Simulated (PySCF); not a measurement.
# SiCl4F at 2 levels of theory: results, times and hardware

SiCl4F (SMILES F[Si-](Cl)(Cl)(Cl)Cl) has 6 atoms, and is taken here with a charge of −1 and with spin multiplicity 1. A run at the ωB97X-D3(BJ)/ma-def2-TZVP level (240 basis functions) needed 10 s in PySCF, on 1 thread of an Intel Xeon 6975P-C (Granite Rapids). Every run below took under a minute.

Neighbour distances: Si–Cl 2.13 to 2.21 Å, Si–F 1.68 Å. Single points, run with PySCF 2.14.0 (with in-house routines). Settings: density fitting. Each one ran with 1 thread of an Intel Xeon 6975P-C (Granite Rapids).

| Method | Basis | Energy (hartree) | HOMO–LUMO gap (eV) | Wall time |
| --- | --- | --- | --- | --- |
| BLYP-D3(BJ) | def2-SVP (104 functions) | −2229.67013 | 5.15 | 4.0 s |
| ωB97X-D3(BJ) | ma-def2-TZVP (240 functions) | −2230.64311 | 10.66 | 10 s |

No ratio is drawn from the two times, since the runs differ in settings.

Each time is the wall time of a single run on a host shared with other jobs, which makes it rough. Results belong to these settings; their convergence is not shown here.
